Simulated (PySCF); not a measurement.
What r²SCAN and CAM-B3LYP cost for C3H12CeNO3

C3H12CeNO3 has 20 atoms, and is taken here with a charge of −1 and with spin multiplicity 1. A run at the CAM-B3LYP level (189 basis functions) finished in 22 s in PySCF, on 4 threads of an Arm Neoverse V2, building on an earlier run. Every run below took under a minute.

Neighbour distances include: Ce–O 2.39 Å, Ce–N 2.87 Å, C–O 1.35 Å, N–H 1.02 Å. Single points with forces, computed with PySCF 2.14.0. Settings: Ce lcecp-0-SVP with ECP48, O def2-SVP, C def2-SVP, H def2-SVP, N def2-SVP (189 functions); density fitting; 2 f electrons in the core, outside the multiplicity; started from an earlier run. Each run used 4 threads of an Arm Neoverse V2.

Method     Energy (hartree)  HOMO–LUMO gap (eV)  Wall time
r²SCAN     −428.24763        3.21                24 s
CAM-B3LYP  −428.25985        6.26                22 s

No ratio is drawn from the two times, because of a start from an earlier run.

The CAM-B3LYP run was launched with:
    OMP_NUM_THREADS=4 python run.py

Each time is the wall time of a single run on a shared host, where other jobs can slow it. Results belong to these settings; their convergence is not shown here.
